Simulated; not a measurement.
# Be3TeSe2: results and run times by method

The system is a crystal of composition Be3TeSe2. A run at the r²SCAN level (12 atoms, 4×4×4 k mesh) needed 25 s, on 1 thread of an Intel Xeon Platinum 8559C (Emerald Rapids).

Cell: 12 atoms, space group Cmc2_1, edges of 6.523, 6.523 and 6.206 Å, angles of 90°, 90° and 59.9°, 19.04 Å³ per atom. Single points with forces and stress, run with an electronic-structure code. Settings: a 4×4×4 k mesh; no spin polarisation. Each one ran with 1 thread of an Intel Xeon Platinum 8559C (Emerald Rapids).

| Method | Basis | Gap (eV) | Pressure (GPa) | Largest force (eV/Å) | Wall time | Notes |
| --- | --- | --- | --- | --- | --- | --- |
| PBE | PAW, 420 eV | 2.86 | 0.0 | 0.007 | 1.9 min | also bands on a path, DOS, populations and fields on a grid |
| r²SCAN | PAW, 500 eV | 3.28 | −0.4 | 0.020 | 25 s |  |

No ratio is drawn from the two times, since the runs differ in settings.

The r²SCAN run was launched with `dft run input.yaml --threads 1 --pin off --max-ram 2560MiB --backend cpu --events-out ev --progress --plain --runs-dir out`.

Each time is the wall time of a single run on a host shared with other jobs, which makes it rough. The times of the program are those of a development build of December 2026. Gaps are read on the k mesh, which can miss the band edges. Results belong to these settings; their convergence is not shown here.
